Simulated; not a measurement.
In2Ga2: results and run times by method

In2Ga2 has 4 atoms, and is taken here as neutral and with spin multiplicity 5, which need not be its ground state. A run at the MP2/def2-TZVP level (196 basis functions) finished in 7.5 s, on 4 threads of an Arm Neoverse V2, building on an earlier run. Every run below took under a minute.

Neighbour distances: In–In 3.10 Å, In–Ga 2.91 Å. Single points, computed with an electronic-structure code. Settings: def2-TZVP (196 functions); unrestricted; no search from other starts; core potential; started from an earlier run. Hardware for each run: 4 threads of an Arm Neoverse V2.

Method     Energy (hartree)  Correlation energy (hartree)  Wall time  Notes
PBE-D4     −4229.45650       –                             4.0 s
r²SCAN-D4  −4230.13277       –                             11 s
PBE0-D4    −4229.51465       –                             8.0 s
ωB97X-V    −4229.56819       –                             20 s
PBE-QIDH   −4228.40273       –                             11 s       26 frozen orbitals
MP2        −4225.90793       −0.95575                      7.5 s      26 frozen orbitals

No ratio to PBE-D4 is drawn for the higher levels, because of a start from an earlier run.

The MP2 run was launched with:
    dft run in.yaml --threads 4 --pin off --events-out ev --progress --plain --max-ram 4787MiB

Each time is the wall time of a single run on a shared host, where other jobs can slow it. The times of the program are those of a development build of December 2026. Results belong to these settings; their convergence is not shown here.
